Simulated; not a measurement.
# How long does CCSD(T) take for ZnH3S?

ZnH3S has 5 atoms, and is taken here with a charge of +1 and with spin multiplicity 1. A run at the CCSD(T)/def2-TZVPP level (148 basis functions) finished in 20 s, on 2 threads of an Arm Neoverse V1. Every run below took under a minute.

Neighbour distances: Zn–S 2.35 Å, Zn–H 1.52 Å, S–H 1.35 Å. Single points, computed with an electronic-structure code. Settings: def2-TZVPP (148 functions). Each run used 2 threads of an Arm Neoverse V1.

| Method | Energy (hartree) | Correlation energy (hartree) | HOMO–LUMO gap (eV) | Wall time | Notes |
| --- | --- | --- | --- | --- | --- |
| PBE-D4 | −2178.68837 | – | – | 1.9 s |  |
| r²SCAN-D4 | −2179.08600 | – | – | 4.3 s |  |
| B3LYP-D4 | −2179.20644 | – | – | 3.5 s |  |
| PBE0-D4 | −2178.74099 | – | 7.83 | 3.5 s |  |
| ωB97M-V | −2178.99951 | – | – | 9.0 s |  |
| CCSD(T) | −2177.53188 | −0.68783 | – | 20 s | 14 frozen orbitals |

At the same numerical settings on the same kind of machine, r²SCAN-D4 took about 2.3 times as long as PBE-D4, ωB97M-V about 4.9 times and CCSD(T) about 11 times.

The CCSD(T) run was launched with `dft run in.yaml --threads 2 --pin off --events-out ev --progress --plain --max-ram 4352MiB`.

Times are wall-clock times, each measured once on a shared host, where other jobs can slow it. The program was a development build of December 2026, and later builds may differ in speed. Unless noted, its times include a search for a lower state from other starts. Results belong to these settings; their convergence is not shown here.
